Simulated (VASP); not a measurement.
# Hg2TeF2 at 2 levels of theory: results, times and hardware

The system is a crystal of composition Hg2TeF2. A run at the r²SCAN level (5 atoms, 10×6×6 k mesh) took 18 min in VASP, with 1 MPI rank on an AMD EPYC (Zen 5).

Cell: 5 atoms, space group Pmm2, edges of 3.246, 5.553 and 6.508 Å, angles of 90°, 23.46 Å³ per atom. Single points with forces and stress, computed with VASP 6.6.1. Settings: a 10×6×6 k mesh; no spin polarisation.

| Method | Basis | Gap (eV) | Pressure (GPa) | Largest force (eV/Å) | Wall time | Hardware | Notes |
| --- | --- | --- | --- | --- | --- | --- | --- |
| PBE | PAW (F, Hg, Te), 600 eV | none | 0.1 | 0.041 | 11 min | 1 MPI rank, Intel Xeon Platinum 8481C (Sapphire Rapids) | also fields on a grid |
| r²SCAN | PAW (F, Hg, Te), 660 eV | none | −2.2 | 0.141 | 18 min | 1 MPI rank, AMD EPYC (Zen 5) |  |

No ratio is drawn from the two times, since the runs differ in hardware and settings. The time of r²SCAN includes a first step with PBE, which took 4.1 min.

Each step of the r²SCAN run was launched with `mpirun -np 1 vasp_std > vasp.out`.

Each time is the wall time of a single run on a shared host, where other jobs can slow it. Results belong to these settings; their convergence is not shown here.
